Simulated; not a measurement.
# What HF and r²SCAN cost for CH7ClSn2

CH7ClSn2 has 11 atoms, and is taken here as neutral and with spin multiplicity 1. A run at the r²SCAN-D4/def2-SVP level (119 basis functions) needed 2.7 s, on 2 threads of an Arm Neoverse V1. Every run below took under ten seconds.

Neighbour distances: Sn–Cl 2.34 Å, Sn–H 1.82 Å, C–H 1.08 to 1.09 Å. No bond of normal length joins its 5 pieces, which come within 2.17 Å. Single points, run with an electronic-structure code. Hardware for each run: 2 threads of an Arm Neoverse V1.

| Method | Basis | Energy (hartree) | Wall time | Notes |
| --- | --- | --- | --- | --- |
| r²SCAN-D4 | def2-SVP (119 functions) | −931.04175 | 2.7 s | no search from other starts; core potential |
| HF | STO-3G (75 functions) | −12422.54418 | 1.2 s |  |

No ratio is drawn from the two times, since the runs differ in settings.

The r²SCAN-D4/def2-SVP run was launched with `dft run input.yaml --threads 2 --pin off --max-ram 4350MiB --events-out events.jsonl --progress --plain --runs-dir runs`.

Times are wall-clock times, each measured once on a host shared with other jobs, which makes it rough. The program was a development build of December 2026, and later builds may differ in speed. Unless noted, its times include a search for a lower state from other starts. Results belong to these settings; their convergence is not shown here.
